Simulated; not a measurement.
# How long does PBE0 take for C10H11F5O3Si?

C10H11F5O3Si has 30 atoms, and is taken here with a charge of −1 and with spin multiplicity 2. A run at the PBE0-D4/def2-TZVP level (661 basis functions) finished in 8.0 s, on one NVIDIA H100 GPU and 2 threads of an AMD EPYC 7R13 (Zen 3). Every run below took under a minute.

Neighbour distances include: Si–O 1.66 to 1.67 Å, Si–C 1.86 Å, C–F 1.33 to 1.34 Å, C–C 1.40 to 1.53 Å. Single points, run with an electronic-structure code. Settings: def2-TZVP (661 functions); unrestricted; no search from other starts; density fitting. Each run used one NVIDIA H100 GPU and 2 threads of an AMD EPYC 7R13 (Zen 3).

| Method | Energy (hartree) | Wall time | Notes |
| --- | --- | --- | --- |
| PBE-D4 | −1401.35103 | 14 s | started from an earlier run |
| BHLYP-D4 | −1402.15248 | 14 s | started from an earlier run |
| PBE0-D4 | −1401.39233 | 8.0 s |  |

No ratio to PBE-D4 is drawn for BHLYP-D4 or PBE0-D4, because of different settings or a start from an earlier run. The highest filled level lies above zero in at least one run, where the extra charge is then held only by the finite basis.

The PBE0-D4 run was launched with `dft run in.yaml --threads 2 --pin off --events-out ev --progress --plain --max-ram 32768MiB --backend cuda --devices 0, --max-vram 18GiB`.

Each time is the wall time of a single run on a shared host, where other jobs can slow it. Other jobs may have used the GPU too. The program was a development build of December 2026, and later builds may differ in speed. The results hold for the settings shown, and need not be converged.
